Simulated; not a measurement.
The cost of calculations on C6H5Cu

C6H5Cu (SMILES [Cu][c]1ccccc1) has 12 atoms, and is taken here as neutral and with spin multiplicity 1. A run at the CCSD(T)/def2-TZVPP level (320 basis functions) finished in 30 s, on one NVIDIA H100 GPU and 2 threads of an AMD EPYC 7R13 (Zen 3). Every run below took under a minute.

Neighbour distances: Cu–C 1.89 Å, C–C 1.39 to 1.40 Å, C–H 1.08 to 1.09 Å. Single points, run with an electronic-structure code. Each one ran with one NVIDIA H100 GPU and 2 threads of an AMD EPYC 7R13 (Zen 3).

Method     Basis                       Energy (hartree)  Correlation energy (hartree)  HOMO–LUMO gap (eV)  Dipole (D)  Wall time  Notes
LDA        def2-TZVPP (320 functions)  −1867.33726       –                             2.47                –           8.0 s
BLYP-D4    def2-TZVPP (320 functions)  −1872.26598       –                             2.36                –           14 s
B97M-V     def2-TZVPP (320 functions)  −1871.90542       –                             2.48                –           16 s
r²SCAN-D4  def2-TZVPP (320 functions)  −1872.08259       –                             2.75                2.03        13 s       also forces
HSE06-D4   def2-TZVPP (320 functions)  −1871.69521       –                             3.65                –           13 s
PBE0-D4    def2-TZVPP (320 functions)  −1871.71181       –                             4.41                –           11 s
ωB97X-V    def2-TZVPP (320 functions)  −1871.99331       –                             8.52                –           18 s
B2PLYP     def2-TZVPP (320 functions)  −1871.74605       –                             –                   –           23 s       15 frozen orbitals
MP2        def2-QZVPP (592 functions)  −1870.69957       −1.55447                      –                   –           23 s       15 frozen orbitals
RPA@PBE    def2-TZVPP (320 functions)  −1871.12632       −2.13050                      –                   –           14 s       15 frozen orbitals
CCSD(T)    def2-TZVPP (320 functions)  −1870.58122       −1.48596                      –                   –           30 s       15 frozen orbitals

No ratio to LDA/def2-TZVPP is drawn for the higher levels, because of different settings or a GPU on a shared host.

The CCSD(T)/def2-TZVPP run was launched with:
    dft run in.yaml --threads 2 --pin off --events-out ev --progress --plain --max-ram 32768MiB --backend cuda --devices 0, --max-vram 18GiB

Times are wall-clock times, each measured once on a host shared with other jobs, which makes it rough. Other jobs may have used the GPU too. The program was a development build of December 2026, and later builds may differ in speed. Unless noted, its times include a search for a lower state from other starts. Results belong to these settings; their convergence is not shown here.
